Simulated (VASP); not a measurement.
# Y3Hg3 at 2 levels of theory: results, times and hardware

The system is a slab of composition Y3Hg3. A run at the r²SCAN level (6 atoms, 5×5×1 k mesh) took 23 min in VASP, with 1 MPI rank on an Intel Xeon Platinum 8375C (Ice Lake).

Cell: 6 atoms, edges of 3.727, 5.271 and 22.271 Å, angles of 90°. Single point with forces and stress, computed with VASP 6.6.1. Settings: plane waves to 520 eV with PAW (Hg, Y_sv); an 8×6×1 k mesh; no spin polarisation. PBE took 9.7 min with 1 MPI rank on an Intel Xeon Platinum 8559C (Emerald Rapids). Result: no gap, largest force 0.011 eV/Å.

Another structure of this composition: 6 atoms, edges of 3.680, 3.680 and 23.200 Å, angles of 90°. Single point with forces and stress, run with VASP 6.6.1. Settings: plane waves to 440 eV with PAW (Hg, Y_sv); a 5×5×1 k mesh; no spin polarisation. r²SCAN took 23 min with 1 MPI rank on an Intel Xeon Platinum 8375C (Ice Lake). Result: no gap, largest force 0.437 eV/Å.

The time of r²SCAN includes a first step with PBE, which took 5.6 min.

Each step of the r²SCAN run was launched with `mpirun -np 1 vasp_std > vasp.out`.

Each time is the wall time of a single run on a host shared with other jobs, which makes it rough. Results belong to these settings; their convergence is not shown here.
